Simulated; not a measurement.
# What PBE and CCSD(T) cost for Cu4H4

Cu4H4 has 8 atoms, and is taken here with a charge of +1 and with spin multiplicity 2. A run at the CCSD(T)/def2-SVP level (144 basis functions) finished in 1.7 min, on 4 threads of an Arm Neoverse V2, building on an earlier run.

Neighbour distances: Cu–Cu 2.33 to 2.46 Å, Cu–H 1.61 to 1.77 Å. Single points, computed with an electronic-structure code. Settings: unrestricted; no search from other starts; started from an earlier run. Hardware for each run: 4 threads of an Arm Neoverse V2.
- BLYP-D4 (def2-TZVP, 204 functions): 7.0 s; energy −6564.68400 hartree
- PBE-D4 (def2-TZVP, 204 functions; also forces): 7.0 s; energy −6563.32380 hartree
- r²SCAN-D4 (def2-TZVP, 204 functions): 15 s; energy −6564.24643 hartree
- PBE0-D4 (def2-TZVP, 204 functions): 13 s; energy −6563.29177 hartree
- PBE-QIDH (def2-TZVP, 204 functions; 36 frozen orbitals): 25 s; energy −6562.11879 hartree
- CCSD(T) (def2-SVP, 144 functions; 36 frozen orbitals): 1.7 min; energy −6558.13688 hartree, correlation energy −1.22832 hartree

No ratio to PBE-D4/def2-TZVP is drawn for the higher levels, since the runs differ in settings. The T1 diagnostic reaches 0.061, so coupled cluster is less dependable here than usual.

The CCSD(T)/def2-SVP run was launched with `dft run in.yaml --threads 4 --pin off --events-out ev --progress --plain --max-ram 4787MiB`.

Each time is the wall time of a single run on a host shared with other jobs, which makes it rough. The times of the program are those of a development build of December 2026. Results belong to these settings; their convergence is not shown here.
